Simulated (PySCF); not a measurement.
How long does CAM-B3LYP take for C2LaN2?

C2LaN2 has 5 atoms, and is taken here with a charge of +1 and with spin multiplicity 1. A run at the CAM-B3LYP level (88 basis functions) took 4.0 s in PySCF, on 2 threads of an Arm Neoverse V1, building on an earlier run. Every run below took under ten seconds.

Neighbour distances: La–N 2.24 Å, La–C 3.44 Å, C–N 1.20 Å. Single points with forces, computed with PySCF 2.14.0. Settings: La def2-SVP with ECP46, N def2-SVP, C def2-SVP (88 functions); density fitting; started from an earlier run. Each one ran with 2 threads of an Arm Neoverse V1.

Method     Energy (hartree)  HOMO–LUMO gap (eV)  Wall time
BP86       −216.94644        2.42                3.3 s
CAM-B3LYP  −216.76269        6.84                4.0 s

No cost ratio is given, because of a start from an earlier run.

The CAM-B3LYP run was launched with:
    OMP_NUM_THREADS=2 python run.py

Times are wall-clock times, each measured once on a shared host, where other jobs can slow it. The results hold for the settings shown, and need not be converged.
